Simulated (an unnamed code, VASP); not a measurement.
# What PBE and G₀W₀+BSE@PBE cost for MgSe

The system is a crystal of composition MgSe. A run at the G₀W₀+BSE@PBE level (4 atoms, 4×4×2 k mesh) needed 5.0 min in VASP, with 1 MPI rank on an Intel Xeon 6975P-C (Granite Rapids).

Cell: 4 atoms, space group P6_3mc, edges of 4.221, 4.221 and 6.817 Å, angles of 90°, 90° and 120°, 26.30 Å³ per atom. Single points, run with VASP 6.6.1. Settings: no spin polarisation.

| Method | Basis | k mesh | Gap (eV) | Lowest direct exciton (eV) | Pressure (GPa) | Largest force (eV/Å) | Wall time | Hardware | Notes |
| --- | --- | --- | --- | --- | --- | --- | --- | --- | --- |
| PBE | PAW (Mg, Se), 600 eV | 4×4×2 | 2.66 | – | 1.1 | 0.011 | 16 s | 1 MPI rank, AMD EPYC 7R13 (Zen 3) | also forces and stress |
| r²SCAN | PAW (Mg, Se), 520 eV | 6×6×4 | 3.34 | – | −0.2 | 0.005 | 3.1 min | 1 MPI rank, AMD EPYC 7R43 (Zen 3) | also forces and stress |
| HSE06 | PAW (Mg, Se), 520 eV | 4×4×2 | 3.65 | – | 0.0 | 0.010 | 2.0 min | 1 MPI rank, Intel Xeon Platinum 8488C (Sapphire Rapids) | PRECFOCK = Fast; also forces and stress |
| evGW@LDA | PAW (Mg_GW, Se_GW), 500 eV | 3×3×2 | 4.53 | – | – | – | 7.9 min | 1 MPI rank, Intel Xeon Platinum 8488C (Sapphire Rapids) | 191 bands; screening to 120 eV; 4 iterations; PRECFOCK = Fast |
| G₀W₀+BSE@PBE | PAW (Mg_GW, Se_GW), 450 eV | 4×4×2 | 4.16 | 3.56 | – | – | 5.0 min | 1 MPI rank, Intel Xeon 6975P-C (Granite Rapids) | 265 bands; screening to 150 eV; BSE over 3 filled and 4 empty bands; PRECFOCK = Fast in GW |

No ratio to PBE is drawn for the higher levels, since the runs differ in hardware and settings. The 4.53 eV of evGW@LDA is a quasiparticle gap; its starting point has 2.38 eV. The exciton of G₀W₀+BSE@PBE is to be compared with that run's direct quasiparticle gap of 4.16 eV. The times of r²SCAN and HSE06 include a first step with PBE, which took 28 s and 9.9 s. Of the 5.0 min for G₀W₀+BSE@PBE, the GW step itself took 2.8 min and the BSE step took 3.9 s.

The cell is the same as above. Single points, run with the unnamed code. Settings: no spin polarisation.

| Method | Basis | k mesh | Gap (eV) | Pressure (GPa) | Largest force (eV/Å) | Hardware | Notes |
| --- | --- | --- | --- | --- | --- | --- | --- |
| PBE | PAW, 420 eV | 6×6×4 | 2.67 | 1.1 | 0.011 | 1 thread, Intel Xeon Platinum 8259CL (Cascade Lake) | also forces, stress, populations and fields on a grid |
| r²SCAN | PAW, 500 eV | 7×7×4 | 3.36 | 0.0 | 0.008 | 1 thread, Intel Xeon at 2.3 GHz | also forces, stress and fields on a grid |
| HSE06 | PAW, 420 eV | 6×6×4 | 3.64 | 0.1 | 0.010 | 1 × NVIDIA H100 + 2 threads, AMD EPYC 7R13 (Zen 3) | also forces, stress and bands on a path |
| G₀W₀@HSE06 | PAW, 420 eV | 6×6×2 | 4.61 | – | – | 1 × NVIDIA H100 + 2 threads, AMD EPYC 7R13 (Zen 3) | 314 empty bands; screening to 120 eV; contour deformation |
| G₀W₀@PBE | PAW, 500 eV | 3×3×2 | 4.06 | – | – | 4 threads, Intel Xeon at 2.5 GHz (Skylake/Cascade Lake) | 394 empty bands; screening to 220 eV; contour deformation |
| G₀W₀@PBEsol | PAW, 420 eV | 6×6×2 | 4.10 | – | – | 1 × NVIDIA H100 + 2 threads, AMD EPYC 7R13 (Zen 3) | 779 empty bands; screening to 220 eV; contour deformation |

No ratio to PBE is drawn for the higher levels, since the runs differ in hardware and settings. The gap is 0.97 eV wider with HSE06 than with PBE. The 4.61 eV of G₀W₀@HSE06 is a quasiparticle gap; its starting point has 3.64 eV.

The starting cell is the same as above. Relaxations of cell and atoms, run with the unnamed code. Settings: a 12×12×6 k mesh; no spin polarisation.

| Method | Basis | Relaxed volume (Å³/atom) | Gap (eV) | Hardware |
| --- | --- | --- | --- | --- |
| PBEsol | PAW, 420 eV | 26.15 | 2.52 | 1 thread, Intel Xeon Platinum 8375C (Ice Lake) |
| r²SCAN | PAW, 500 eV | 26.30 | 3.35 | 1 thread, Intel Xeon Platinum 8488C (Sapphire Rapids) |

Starting cell: 4 atoms, space group P6_3/mmc, edges of 3.846, 3.846 and 6.416 Å, angles of 90°, 90° and 120°, 20.55 Å³ per atom. Relaxation of cell and atoms, computed with the unnamed code. Settings: plane waves to 420 eV with PAW; a 6×6×4 k mesh; no spin polarisation; HSE06 on 2 threads of an Arm Neoverse V1. Result: relaxed volume 20.49 Å³/atom, gap 3.36 eV.

Each step of the G₀W₀+BSE@PBE run was launched with `mpirun -np 1 vasp_std > vasp.out`.

Times are wall-clock times, each measured once on a shared host, where other jobs can slow it. The unnamed code was a development build of December 2026. Gaps are read on the k mesh, which can miss the band edges. The results hold for the settings shown, and need not be converged.
